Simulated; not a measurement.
# What PBE and CCSD(T) cost for CH4NaSi

CH4NaSi has 7 atoms, and is taken here with a charge of −1 and with spin multiplicity 1. A run at the CCSD(T)/def2-TZVPPD level (188 basis functions) finished in 42 s, on 2 threads of an Intel Xeon Platinum 8488C (Sapphire Rapids).

Neighbour distances include: Na–Si 3.40 Å, Si–C 1.81 Å, Na–C 2.28 Å, Si–H 1.51 to 1.53 Å. Single points, run with an electronic-structure code. Settings: def2-TZVPPD (188 functions). Each one ran with 2 threads of an Intel Xeon Platinum 8488C (Sapphire Rapids).
- PBE-D4: 3.4 s; energy −491.92821 hartree
- r²SCAN-D4: 6.0 s; energy −492.15920 hartree
- B3LYP-D4: 3.7 s; energy −492.29641 hartree
- PBE0-D4: 2.5 s; energy −491.96533 hartree, HOMO–LUMO gap 1.30 eV
- ωB97M-V: 9.0 s; energy −492.16492 hartree
- CCSD(T) (7 frozen orbitals): 42 s; energy −491.45737 hartree, correlation energy −0.57948 hartree

With matching settings and hardware, r²SCAN-D4 took about 1.8 times as long as PBE-D4, ωB97M-V about 2.7 times and CCSD(T) about 12 times. The highest filled level lies above zero in at least one run, where the extra charge is then held only by the finite basis.

The CCSD(T) run was launched with `dft run in.yaml --threads 2 --pin off --events-out ev --progress --plain --max-ram 4352MiB`.

Times are wall-clock times, each measured once on a shared host, where other jobs can slow it. The program was a development build of December 2026, and later builds may differ in speed. Unless noted, its times include a search for a lower state from other starts. The results hold for the settings shown, and need not be converged.
